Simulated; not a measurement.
# How long does RPA@PBE take for ZnI2?

ZnI2 has 3 atoms, and is taken here as neutral and with spin multiplicity 3, which need not be its ground state. A run at the RPA@PBE/def2-TZVP level (148 basis functions) finished in 8.5 s, on 4 threads of an Arm Neoverse N1, building on an earlier run. Every run below took under a minute.

Neighbour distances: I–I 3.27 Å, Zn–I 2.69 Å. Single points, run with an electronic-structure code. Settings: def2-TZVP (148 functions); unrestricted; no search from other starts; core potential; started from an earlier run. Each one ran with 4 threads of an Arm Neoverse N1.

| Method | Energy (hartree) | Correlation energy (hartree) | Wall time | Notes |
| --- | --- | --- | --- | --- |
| PBE-D4 | −2374.55416 | – | 3.5 s |  |
| revPBE-D4 | −2374.81110 | – | 3.4 s |  |
| B97M-V | −2374.44576 | – | 15 s |  |
| r²SCAN-D4 | −2375.05978 | – | 8.5 s |  |
| PBE0-D4 | −2374.62074 | – | 7.5 s |  |
| PBE-QIDH | −2374.02874 | – | 9.5 s | 17 frozen orbitals |
| MP2 | −2372.54661 | −1.38018 | 6.0 s | 17 frozen orbitals |
| RPA@PBE | −2372.82604 | −1.72443 | 8.5 s | 17 frozen orbitals |

No ratio to PBE-D4 is drawn for the higher levels, because of a start from an earlier run.

The RPA@PBE run was launched with `dft run in.yaml --threads 4 --pin off --events-out ev --progress --plain --max-ram 3916MiB`.

Times are wall-clock times, each measured once on a host shared with other jobs, which makes it rough. The times of the program are those of a development build of December 2026. Results belong to these settings; their convergence is not shown here.
